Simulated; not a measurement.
# How long does CCSD(T) take for Au3?

Au3 has 3 atoms, and is taken here with a charge of +1 and with spin multiplicity 3, which need not be its ground state. A run at the CCSD(T)/def2-TZVP level (120 basis functions) finished in 92 s, on 4 threads of an Arm Neoverse V1, building on an earlier run.

Neighbour distances: Au–Au 2.52 to 2.71 Å. Single points, run with an electronic-structure code. Settings: def2-TZVP (120 functions); unrestricted; no search from other starts; core potential; started from an earlier run. Each run used 4 threads of an Arm Neoverse V1.

| Method | Energy (hartree) | Correlation energy (hartree) | Wall time | Notes |
| --- | --- | --- | --- | --- |
| PBE-D4 | −407.02614 | – | 2.8 s |  |
| r²SCAN-D4 | −407.07036 | – | 6.5 s |  |
| HF | −404.08616 | – | 2.1 s |  |
| B3LYP-D4 | −407.04020 | – | 4.9 s |  |
| HSE06-D4 | −406.87259 | – | 4.9 s |  |
| ωB97M-V | −406.60831 | – | 45 s |  |
| PBE-QIDH | −406.28331 | – | 9.0 s | no frozen orbitals |
| RPA@PBE | −405.60992 | −1.61154 | 5.0 s | no frozen orbitals |
| CCSD(T) | −405.24279 | −1.15663 | 92 s | no frozen orbitals |

No ratio to PBE-D4 is drawn for the higher levels, because of different settings or a start from an earlier run.

The CCSD(T) run was launched with `dft run in.yaml --threads 4 --pin off --events-out ev --progress --plain --max-ram 3916MiB`.

Times are wall-clock times, each measured once on a shared host, where other jobs can slow it. The program was a development build of December 2026, and later builds may differ in speed. The results hold for the settings shown, and need not be converged.
